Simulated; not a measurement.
Timings for C5N2O5W: PBE, MP2 and more

C5N2O5W has 13 atoms, and is taken here as neutral and with spin multiplicity 1. A run at the MP2/def2-SVP level (200 basis functions) finished in 4.9 s, on 4 threads of an Arm Neoverse V2, building on an earlier run. Every run below took under a minute.

Neighbour distances: W–N 2.13 Å, W–C 2.03 to 2.07 Å, N–N 1.13 Å, C–O 1.16 Å. Single points, run with an electronic-structure code. Settings: no search from other starts; core potential; started from an earlier run. Each run used 4 threads of an Arm Neoverse V2.

Method     Basis                      Energy (hartree)  Correlation energy (hartree)  HOMO–LUMO gap (eV)  Dipole (D)  Wall time  Notes
LDA        def2-TZVP (412 functions)  −738.38394        –                             3.07                –           4.8 s
PBE-D4     def2-TZVP (412 functions)  −743.06935        –                             3.08                –           9.0 s
r²SCAN-D4  def2-TZVP (412 functions)  −743.42063        –                             3.31                1.19        19 s       also forces
BHLYP-D4   def2-TZVP (412 functions)  −743.18913        –                             6.29                –           19 s
PBE0-D4    def2-TZVP (412 functions)  −742.95292        –                             4.69                –           17 s
MP2        def2-SVP (200 functions)   −740.77218        −2.26537                      –                   –           4.9 s      12 frozen orbitals

No ratio to PBE-D4/def2-TZVP is drawn for the higher levels, because of different settings or a start from an earlier run.

The MP2/def2-SVP run was launched with:
    dft run in.yaml --threads 4 --pin off --events-out ev --progress --plain --max-ram 6963MiB

Times are wall-clock times, each measured once on a host shared with other jobs, which makes it rough. The times of the program are those of a development build of December 2026. The results hold for the settings shown, and need not be converged.
